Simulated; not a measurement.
# Timings for Na3LiCuCPO7: PBE and r²SCAN

The system is a periodic cell of composition Na3LiCuCPO7. A run at the r²SCAN level (28 atoms, 4×3×2 k mesh) took 2.1 min, on 1 thread of an Arm Neoverse V2.

Cell: 28 atoms, space group P2_1/m, edges of 5.159, 6.436 and 9.879 Å, angles of 90°, 90.4° and 90°, 11.71 Å³ per atom. Single points with forces, stress, populations and field gradients, run with an electronic-structure code. Settings: a 4×3×2 k mesh; no spin polarisation. Each run used 1 thread of an Arm Neoverse V2.

| Method | Basis | Gap (eV) | Pressure (GPa) | Largest force (eV/Å) | Wall time |
| --- | --- | --- | --- | --- | --- |
| PBE | PAW, 420 eV | 1.62 | −0.3 | 0.521 | 65 s |
| r²SCAN | PAW, 500 eV | 1.96 | −4.7 | 0.964 | 2.1 min |

No cost ratio is given, since the runs differ in settings. The forces show that the atoms are well away from equilibrium.

The r²SCAN run was launched with `dft run input.yaml --threads 1 --pin off --max-ram 2560MiB --backend cpu --events-out ev --progress --plain --runs-dir out`.

Times are wall-clock times, each measured once on a host shared with other jobs, which makes it rough. The times of the program are those of a development build of December 2026. Gaps are read on the k mesh, which can miss the band edges. Results belong to these settings; their convergence is not shown here.
